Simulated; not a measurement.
How long does CCSDT(Q) take for AsHF2?

AsHF2 has 4 atoms, and is taken here as neutral and with spin multiplicity 1. A run at the CCSDT(Q)/cc-pVTZ level (117 basis functions) needed 37 s, on one NVIDIA H100 GPU and 2 threads of an AMD EPYC 7R13 (Zen 3). Every run below took under five minutes.

Neighbour distances: As–F 1.73 Å, As–H 1.54 Å. Single points, run with an electronic-structure code.

Method               Basis                    Energy (hartree)  Correlation energy (hartree)  HOMO–LUMO gap (eV)  Wall time  Hardware                                            Notes
PBE                  cc-pVDZ (60 functions)   −2435.63401       –                             5.14                2.4 s      1 thread, Intel Xeon at 2.5 GHz
B97M-V               cc-pVDZ (60 functions)   −2435.67503       –                             –                   8.0 s      1 thread, Intel Xeon at 2.5 GHz
r²SCAN               cc-pVDZ (60 functions)   −2436.06600       –                             –                   5.5 s      1 thread, Intel Xeon at 2.5 GHz
HF                   cc-pVDZ (60 functions)   −2433.65421       –                             –                   2.6 s      1 thread, Intel Xeon at 2.5 GHz                     unrestricted
B3LYP                cc-pVDZ (60 functions)   −2436.19831       –                             –                   4.3 s      1 thread, Intel Xeon at 2.5 GHz
PBE0                 cc-pVDZ (60 functions)   −2435.69590       –                             7.47                4.1 s      1 thread, Intel Xeon at 2.5 GHz
ωB97M-V              cc-pVDZ (60 functions)   −2435.98413       –                             11.83               12 s       1 thread, Intel Xeon at 2.5 GHz
B2PLYP               cc-pVDZ (60 functions)   −2435.59445       –                             –                   6.5 s      1 thread, Intel Xeon at 2.5 GHz                     16 frozen orbitals
MP2                  cc-pVDZ (60 functions)   −2434.13759       −0.48338                      –                   7.0 s      1 thread, Intel Xeon at 2.5 GHz                     16 frozen orbitals; also forces
RPA@PBE              cc-pVDZ (60 functions)   −2434.34494       −0.73654                      –                   4.7 s      1 thread, Intel Xeon at 2.5 GHz                     16 frozen orbitals
FIC-NEVPT4(SD)(6,6)  STO-3G (29 functions)    −2406.00690       –                             –                   3.9 s      1 thread, Intel Xeon at 2.5 GHz                     frozen core
CCSD(T)              cc-pVDZ (60 functions)   −2434.16324       −0.50903                      –                   4.4 s      1 thread, Intel Xeon at 2.5 GHz                     16 frozen orbitals
CCSD(T)              cc-pVTZ (117 functions)  −2434.48760       −0.67538                      –                   5.5 s      1 thread, AMD EPYC 7R13 (Zen 3)                     16 frozen orbitals
BCCD(T)              cc-pVDZ (60 functions)   −2434.16352       −0.50931                      –                   5.5 s      1 thread, Intel Xeon at 2.5 GHz                     16 frozen orbitals
CCSDT(Q)             cc-pVDZ (60 functions)   −2434.16517       −0.51094                      –                   84 s       1 thread, Intel Xeon at 2.5 GHz                     16 frozen orbitals
CCSDT(Q)             cc-pVTZ (117 functions)  −2434.48902       −0.67679                      –                   37 s       1 × NVIDIA H100 + 2 threads, AMD EPYC 7R13 (Zen 3)  16 frozen orbitals

No ratio to PBE/cc-pVDZ is drawn for the higher levels, because of different hardware or settings or possibly different loads on the hosts. CCSDT(Q)/cc-pVTZ lies 1.42 millihartree below CCSD(T)/cc-pVTZ. A busy host probably lengthened the runs of PBE/cc-pVDZ, r²SCAN/cc-pVDZ and MP2/cc-pVDZ.

The CCSDT(Q)/cc-pVTZ run was launched with:
    dft run in.yaml --threads 2 --pin off --events-out ev --progress --plain --max-ram 23808MiB --backend cuda --devices 0, --max-vram 18GiB

Times are wall-clock times, each measured once on a shared host, where other jobs can slow it. Other jobs may have used the GPU too. The times of the program are those of a development build of December 2026. Unless noted, its times include a search for a lower state from other starts. Results belong to these settings; their convergence is not shown here.
